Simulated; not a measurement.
# Sr2CaI6: results and run times by method

The system is a crystal of composition Sr2CaI6. A relaxation of cell and atoms at the r²SCAN+rVV10 level (9 atoms, 6×6×6 k mesh) finished in 1.8 min, on 4 threads of an Arm Neoverse V2. Every run below took under five minutes.

Starting cell: 9 atoms, space group P-31m, edges of 7.991, 7.991 and 6.985 Å, angles of 90°, 90° and 120°, 42.93 Å³ per atom. Relaxation of cell and atoms, run with an electronic-structure code. Settings: plane waves to 500 eV with PAW; a 6×6×6 k mesh; no spin polarisation. r²SCAN+rVV10 took 1.8 min on 4 threads of an Arm Neoverse V2. Result: relaxed volume 43.76 Å³/atom, gap 4.04 eV.

Starting cell: 9 atoms, space group P-31m, edges of 8.151, 8.151 and 7.190 Å, angles of 90°, 90° and 120°, 45.97 Å³ per atom. Relaxation of cell and atoms, run with an electronic-structure code. Further output: fields on a grid. Settings: plane waves to 420 eV with PAW; a 6×6×6 k mesh; no spin polarisation. PBEsol took 79 s on 4 threads of an Arm Neoverse V2. Result: relaxed volume 42.93 Å³/atom, gap 3.49 eV.

The r²SCAN+rVV10 run was launched with `dft run input.yaml --threads 4 --pin off --max-ram 4608MiB --backend cpu --events-out ev --progress --plain --runs-dir out`.

Each time is the wall time of a single run on a host shared with other jobs, which makes it rough. The times of the program are those of a development build of December 2026. Gaps are read on the k mesh, which can miss the band edges. The results hold for the settings shown, and need not be converged.
